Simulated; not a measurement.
# Timings for SiHO: PBE, CCSDTQ and more

SiHO has 3 atoms, and is taken here as neutral and with spin multiplicity 4, which need not be its ground state. A run at the CCSDTQ/cc-pVDZ level (37 basis functions) took 49 s, on one NVIDIA H100 GPU and 2 threads of an AMD EPYC 7R13 (Zen 3). Every run below took under a minute.

Neighbour distances: Si–O 1.65 Å, O–H 0.96 Å. Single points, run with an electronic-structure code.

| Method | Basis | Energy (hartree) | Correlation energy (hartree) | Wall time | Hardware | Notes |
| --- | --- | --- | --- | --- | --- | --- |
| BLYP | cc-pVDZ (37 functions) | −365.12980 | – | 1.0 s | 1 thread, AMD EPYC 7R13 (Zen 3) | unrestricted |
| PBE | cc-pVDZ (37 functions) | −364.92125 | – | 1.1 s | 1 thread, AMD EPYC 7R13 (Zen 3) | unrestricted |
| r²SCAN | cc-pVDZ (37 functions) | −365.09397 | – | 1.3 s | 1 thread, AMD EPYC 7R13 (Zen 3) | unrestricted |
| HF | cc-pVDZ (37 functions) | −364.26348 | – | 0.35 s | 1 thread, AMD EPYC 7R13 (Zen 3) | unrestricted |
| B3LYP | cc-pVDZ (37 functions) | −365.16025 | – | 1.0 s | 1 thread, AMD EPYC 7R13 (Zen 3) | unrestricted |
| PBE0 | cc-pVDZ (37 functions) | −364.94938 | – | 0.79 s | 1 thread, AMD EPYC 7R13 (Zen 3) | unrestricted |
| ωB97M-V | cc-pVDZ (37 functions) | −365.09413 | – | 3.1 s | 1 thread, AMD EPYC 7R13 (Zen 3) | unrestricted |
| B2PLYP | cc-pVDZ (37 functions) | −364.95709 | – | 0.84 s | 1 thread, AMD EPYC 7R13 (Zen 3) | 6 frozen orbitals; unrestricted |
| RPA@PBE | cc-pVDZ (37 functions) | −364.61595 | −0.37725 | 1.6 s | 1 thread, AMD EPYC 7R13 (Zen 3) | 6 frozen orbitals; unrestricted |
| CCSD(T) | cc-pVDZ (37 functions) | −364.50748 | −0.24400 | 2.0 s | 1 thread, AMD EPYC 7R13 (Zen 3) | 6 frozen orbitals; unrestricted |
| CCSD(T) | def2-TZVPP (87 functions) | −364.62518 | −0.31080 | 8.5 s | 1 thread, AMD EPYC 7R13 (Zen 3) | 6 frozen orbitals; unrestricted |
| CCSDT(Q) | cc-pVDZ (37 functions) | −364.50872 | −0.24524 | 14 s | 1 thread, AMD EPYC 7R13 (Zen 3) | 6 frozen orbitals; unrestricted |
| CCSDTQ | cc-pVDZ (37 functions) | −364.50863 | −0.24514 | 49 s | 1 × NVIDIA H100 + 2 threads, AMD EPYC 7R13 (Zen 3) | 6 frozen orbitals; unrestricted |
| full CI | 6-31G (24 functions) | −364.33392 | – | 6.5 s | 1 × NVIDIA H100 + 2 threads, AMD EPYC 7R13 (Zen 3) | 6 frozen orbitals; restricted open-shell |

No ratio to PBE/cc-pVDZ is drawn for the higher levels, because of different hardware or settings or searches for a lower state. CCSDTQ/cc-pVDZ lies 1.15 millihartree below CCSD(T)/cc-pVDZ.

The CCSDTQ/cc-pVDZ run was launched with `dft run in.yaml --threads 2 --pin off --events-out ev --progress --plain --max-ram 15360MiB --backend cuda --devices 0, --max-vram 18GiB`.

Times are wall-clock times, each measured once on a host shared with other jobs, which makes it rough. Other jobs may have used the GPU too. The program was a development build of December 2026, and later builds may differ in speed. Unless noted, its times include a search for a lower state from other starts. The results hold for the settings shown, and need not be converged.
